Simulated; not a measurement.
# ZnPNH4 at 11 levels of theory: results, times and hardware

ZnPNH4 (SMILES P[NH][ZnH]) has 7 atoms, and is taken here as neutral and with spin multiplicity 1. A run at the CCSD(T)/def2-TZVPP level (193 basis functions) needed 71 s, on 2 threads of an Arm Neoverse V1.

Neighbour distances include: Zn–N 1.83 Å, P–N 1.70 Å, Zn–H 1.52 Å, P–H 1.43 Å. Single points, run with an electronic-structure code. Each run used 2 threads of an Arm Neoverse V1.

| Method | Basis | Energy (hartree) | Correlation energy (hartree) | HOMO–LUMO gap (eV) | Dipole (D) | Wall time | Notes |
| --- | --- | --- | --- | --- | --- | --- | --- |
| LDA | def2-TZVPP (193 functions) | −2173.30571 | – | 4.27 | – | 1.4 s |  |
| revPBE-D4 | def2-TZVPP (193 functions) | −2177.74626 | – | 4.40 | – | 2.5 s |  |
| B97M-V | def2-TZVPP (193 functions) | −2177.48042 | – | 4.69 | – | 13 s |  |
| r²SCAN-D4 | def2-TZVPP (193 functions) | −2177.86167 | – | 4.93 | 1.48 | 6.0 s | also forces |
| HSE06-D4 | def2-TZVPP (193 functions) | −2177.47914 | – | 5.42 | – | 3.8 s |  |
| LC-ωPBE | def2-TZVPP (193 functions) | −2177.56910 | – | 10.66 | – | 3.0 s |  |
| PBE0-D4 | def2-TZVPP (193 functions) | −2177.49114 | – | 6.17 | – | 3.5 s |  |
| B2PLYP | def2-TZVPP (193 functions) | −2177.48375 | – | – | – | 6.5 s | 15 frozen orbitals |
| MP2 | def2-QZVPP (347 functions) | −2176.34838 | −0.94913 | – | – | 18 s | 15 frozen orbitals |
| RPA@PBE | def2-TZVPP (193 functions) | −2176.56274 | −1.28599 | – | – | 5.0 s | 15 frozen orbitals |
| CCSD(T) | def2-TZVPP (193 functions) | −2176.24219 | −0.89792 | – | – | 71 s | 15 frozen orbitals |

With matching settings and hardware, B2PLYP/def2-TZVPP took about 4.5 times as long as LDA/def2-TZVPP, RPA@PBE/def2-TZVPP about 3.5 times and CCSD(T)/def2-TZVPP about 49 times. No ratio to LDA/def2-TZVPP is drawn for r²SCAN-D4/def2-TZVPP or MP2/def2-QZVPP, since the runs differ in settings.

The CCSD(T)/def2-TZVPP run was launched with `dft run in.yaml --threads 2 --pin off --events-out ev --progress --plain --max-ram 4352MiB`.

Each time is the wall time of a single run on a shared host, where other jobs can slow it. The program was a development build of December 2026, and later builds may differ in speed. Unless noted, its times include a search for a lower state from other starts. The results hold for the settings shown, and need not be converged.
